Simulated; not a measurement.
# Timings for MgLa15O24: PBE, HSE06 and more

The system is a supercell of composition MgLa15O24 with a charge of −1 per cell. A run at the HSE06 level (40 atoms, 1×1×1 shifted k mesh) needed 58 s, on 8 threads of an Intel Xeon 6975P-C (Granite Rapids), building on an earlier run. Every run below took under a minute.

Cell: 40 atoms, edges of 7.881, 7.881 and 12.376 Å, angles of 90°, 90° and 120°, 16.64 Å³ per atom. Single points with forces, computed with an electronic-structure code. Settings: a 1×1×1 shifted k mesh; no spin polarisation. Hardware for each run: 8 threads of an Intel Xeon 6975P-C (Granite Rapids).

| Method | Basis | Gap (eV) | Largest force (eV/Å) | Wall time | Notes |
| --- | --- | --- | --- | --- | --- |
| PBE | PAW (an earlier set), 550 eV | 3.76 | 0.024 | 7.2 s |  |
| r²SCAN | PAW (an earlier set), 500 eV | 4.14 | 0.102 | 8.7 s |  |
| HSE06 | PAW (an earlier set), 420 eV | 5.24 | 0.182 | 58 s | started from an earlier run; also populations and analysis of states |

No ratio to PBE is drawn for r²SCAN or HSE06, since the runs differ in settings.

The HSE06 run was launched with `dft run input.yaml --threads 8 --pin off --max-ram 19783MiB --backend cpu --events-out ev --progress --plain --runs-dir out`.

Times are wall-clock times, each measured once on a shared host, where other jobs can slow it. The times of the program are those of a development build of December 2026. Gaps lie between the cell's highest filled and lowest empty level on the k mesh. The 1×1×1 mesh is coarse, and a denser one would cost more. Results belong to these settings; their convergence is not shown here.
